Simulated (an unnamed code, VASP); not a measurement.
The cost of calculations on CaGa2As2

The system is a crystal of composition CaGa2As2. A relaxation of cell and atoms at the r²SCAN+rVV10 level (5 atoms, 6×6×6 k mesh) needed 53 s in the unnamed code, on 2 threads of an Arm Neoverse V2.

Starting cell: 5 atoms, space group R-3m, edges of 8.554 Å, angles of 26.9°, 22.59 Å³ per atom. Relaxation of cell and atoms, computed with the unnamed code. Settings: plane waves to 500 eV with PAW; a 6×6×6 k mesh; no spin polarisation. r²SCAN+rVV10 took 53 s on 2 threads of an Arm Neoverse V2. Result: relaxed volume 22.65 Å³/atom, gap 0.17 eV.

The cell is the same as at the start above. Single point with forces and stress, run with VASP 6.6.1. Settings: plane waves to 500 eV with PAW (As, Ca_sv, Ga_d); a 6×6×6 k mesh; no spin polarisation; PBEsol. Result: gap 0.05 eV, pressure 0.2 GPa, largest force 0.026 eV/Å.

The r²SCAN+rVV10 run was launched with:
    dft run input.yaml --threads 2 --pin off --max-ram 2211MiB --backend cpu --events-out ev --progress --plain --runs-dir out

Each time is the wall time of a single run on a shared host, where other jobs can slow it. The times of the unnamed code are those of a development build of December 2026. Gaps are read on the k mesh, which can miss the band edges. Results belong to these settings; their convergence is not shown here.
